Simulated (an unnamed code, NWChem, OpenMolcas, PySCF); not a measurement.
# Timings for GaBr: PBE, CCSD(T) and more

GaBr (SMILES [Ga][Br]) has 2 atoms, and is taken here as neutral and with spin multiplicity 1. A run at the CCSD(T)/aug-cc-pVTZ level (118 basis functions) took 3.4 min in PySCF, on 1 thread of an Intel Xeon at 2.5 GHz (Skylake/Cascade Lake).

Neighbour distances: Ga–Br 2.40 Å. Single points, computed with PySCF 2.14.0.

| Method | Basis | Energy (hartree) | Correlation energy (hartree) | HOMO–LUMO gap (eV) | Dipole (D) | Wall time | Hardware | Notes |
| --- | --- | --- | --- | --- | --- | --- | --- | --- |
| PBE | aug-cc-pVTZ (118 functions) | −4498.48207 | – | 3.85 | 2.52 | 70 s | 1 thread, Intel Xeon at 2.5 GHz (Skylake/Cascade Lake) |  |
| SVWN5 | aug-cc-pVTZ (118 functions) | −4492.59846 | – | 3.84 | 2.56 | 43 s | 1 thread, Intel Xeon at 2.5 GHz (Skylake/Cascade Lake) |  |
| TPSS | aug-cc-pVTZ (118 functions) | −4499.05630 | – | 3.99 | 2.52 | 79 s | 1 thread, Intel Xeon at 2.5 GHz (Skylake/Cascade Lake) |  |
| r²SCAN | aug-cc-pVTZ (118 functions) | −4499.12833 | – | 4.26 | 2.51 | 82 s | 1 thread, Intel Xeon at 2.5 GHz (Skylake/Cascade Lake) |  |
| HF | def2-SVP (64 functions) | −4495.17519 | – | 10.16 | 2.63 | 9.6 s | 1 thread, Intel Xeon at 2.5 GHz (Skylake/Cascade Lake) | also forces |
| B3LYP | aug-cc-pVTZ (118 functions) | −4499.24247 | – | 5.12 | 2.74 | 63 s | 1 thread, Intel Xeon at 2.5 GHz (Skylake/Cascade Lake) |  |
| CAM-B3LYP | aug-cc-pVTZ (118 functions) | −4499.40370 | – | 7.58 | 2.86 | 3.9 min | 1 thread, Intel Xeon at 2.5 GHz (Skylake/Cascade Lake) |  |
| PBE0 | aug-cc-pVTZ (118 functions) | −4498.60803 | – | 5.49 | 2.68 | 53 s | 1 thread, Intel Xeon at 2.5 GHz (Skylake/Cascade Lake) |  |
| B2PLYP | aug-cc-pVTZ (118 functions) | −4498.38084 | – | – | – | 45 s | 1 thread, Intel Xeon at 2.5 GHz (Skylake/Cascade Lake) | 18 frozen orbitals |
| MP2 | def2-TZVP (96 functions) | −4496.20872 | −0.46793 | – | – | 53 s | 1 thread, Intel Xeon at 2.5 GHz (Skylake/Cascade Lake) | 18 frozen orbitals; also forces |
| CISD | STO-3G (36 functions) | −4445.66876 | −0.12896 | – | – | 0.92 s | 1 thread, Arm Neoverse V1 | 18 frozen orbitals |
| G₀W₀@BLYP | cc-pVQZ (136 functions) | – | – | 8.97 | – | 35 s | 1 thread, Arm Neoverse V1 |  |
| CCSD(T) | aug-cc-pVTZ (118 functions) | −4496.21534 | −0.38940 | – | – | 3.4 min | 1 thread, Intel Xeon at 2.5 GHz (Skylake/Cascade Lake) | 18 frozen orbitals |

No ratio to PBE/aug-cc-pVTZ is drawn for the higher levels, because of different hardware or settings or possibly different loads on the hosts. The GW gap is that between quasiparticle levels. A busy host probably lengthened several of these runs.

Another geometry was used too. Neighbour distances: Ga–Br 2.37 Å. Single points, run with the unnamed code. Settings: def2-TZVPP (96 functions). Each one ran with 4 threads of an Arm Neoverse V1.

| Method | Energy (hartree) | Correlation energy (hartree) | HOMO–LUMO gap (eV) | Notes |
| --- | --- | --- | --- | --- |
| BLYP-D4 | −4499.18725 | – | 3.82 |  |
| B97M-V | −4498.24089 | – | 4.10 |  |
| HSE06-D4 | −4498.53083 | – | 4.77 |  |
| PBE-QIDH | −4497.87193 | – | – | 18 frozen orbitals |
| RPA@PBE | −4496.40343 | −0.70295 | – | 18 frozen orbitals |
| CCSD(T) | −4496.23215 | −0.49146 | – | 18 frozen orbitals |

At the same numerical settings on the same kind of machine, CCSD(T) took about as long as B97M-V. No ratio to B97M-V is drawn for HSE06-D4, PBE-QIDH or RPA@PBE, because of a very short run.

Neighbour distances: Ga–Br 2.37 Å. Single points, run with OpenMolcas 26.06. Settings: aug-cc-pVTZ (118 functions). Each one ran with 1 thread of an Intel Xeon 6975P-C (Granite Rapids).

| Method | Energy (hartree) | Correlation energy (hartree) | HOMO–LUMO gap (eV) | Dipole (D) | Notes |
| --- | --- | --- | --- | --- | --- |
| PBE | −4498.48199 | – | 3.86 | 2.34 | also forces |
| r²SCAN | −4499.12852 | – | 4.27 | 2.32 | also forces |
| HF | −4495.82580 | – | 9.77 | 2.58 | also forces |
| PBE0 | −4498.60813 | – | 5.50 | 2.49 | also forces |
| B2PLYP | −4498.38089 | – | – | – | 18 frozen orbitals |
| MP2 | −4496.18265 | −0.35685 | – | – | 18 frozen orbitals |
| CCSD(T) | −4496.21561 | −0.38980 | – | – | 18 frozen orbitals; Cholesky decomposition |

The geometry is the same as just above. Single points, run with NWChem 7.3.0. Settings: aug-cc-pVTZ (118 functions).

| Method | Energy (hartree) | Correlation energy (hartree) | HOMO–LUMO gap (eV) | Dipole (D) | Hardware | Notes |
| --- | --- | --- | --- | --- | --- | --- |
| PBE | −4498.48200 | – | 3.86 | 2.34 | 1 thread, Intel Xeon 6975P-C (Granite Rapids) | also forces |
| r²SCAN | −4499.12852 | – | 4.27 | 2.32 | 1 thread, Intel Xeon 6975P-C (Granite Rapids) | also forces |
| B3LYP | −4499.24233 | – | 5.13 | 2.55 | 1 thread, Intel Xeon 6975P-C (Granite Rapids) | also forces |
| MP2 | −4496.18265 | −0.35685 | – | – | 1 thread, AMD EPYC 9R45 (Zen 5) | 18 frozen orbitals; also forces |
| CCSD(T) | −4496.21561 | −0.38980 | – | – | 1 thread, Intel Xeon 6975P-C (Granite Rapids) | 18 frozen orbitals |

MP2 gives 92 % of the correlation energy of CCSD(T).

The CCSD(T)/aug-cc-pVTZ (PySCF) run was launched with `OMP_NUM_THREADS=1 python job.py`.

Each time is the wall time of a single run on a host shared with other jobs, which makes it rough. The results hold for the settings shown, and need not be converged.
